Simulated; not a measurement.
# Timings for CH2F2OS: HF and r²SCAN

CH2F2OS (SMILES O=S(F)CF) has 7 atoms, and is taken here as neutral and with spin multiplicity 1. A run at the r²SCAN-D4/def2-SVP level (84 basis functions) took 2.8 s, on 1 thread of an AMD EPYC (Zen 3).

Neighbour distances include: S–F 1.69 Å, S–O 1.43 Å, C–S 1.89 Å, C–F 1.37 Å. Single points, run with an electronic-structure code. Each run used 1 thread of an AMD EPYC (Zen 3).

| Method | Basis | Energy (hartree) | Wall time | Notes |
| --- | --- | --- | --- | --- |
| r²SCAN-D4 | def2-SVP (84 functions) | −711.79551 | 2.8 s | no search from other starts |
| HF | STO-3G (31 functions) | −701.43169 | 0.51 s |  |

No ratio is drawn from the two times, since the runs differ in settings.

The r²SCAN-D4/def2-SVP run was launched with `dft run input.yaml --threads 1 --pin off --max-ram 2610MiB --events-out events.jsonl --progress --plain --runs-dir runs`.

Times are wall-clock times, each measured once on a host shared with other jobs, which makes it rough. The program was a development build of December 2026, and later builds may differ in speed. Unless noted, its times include a search for a lower state from other starts. Results belong to these settings; their convergence is not shown here.
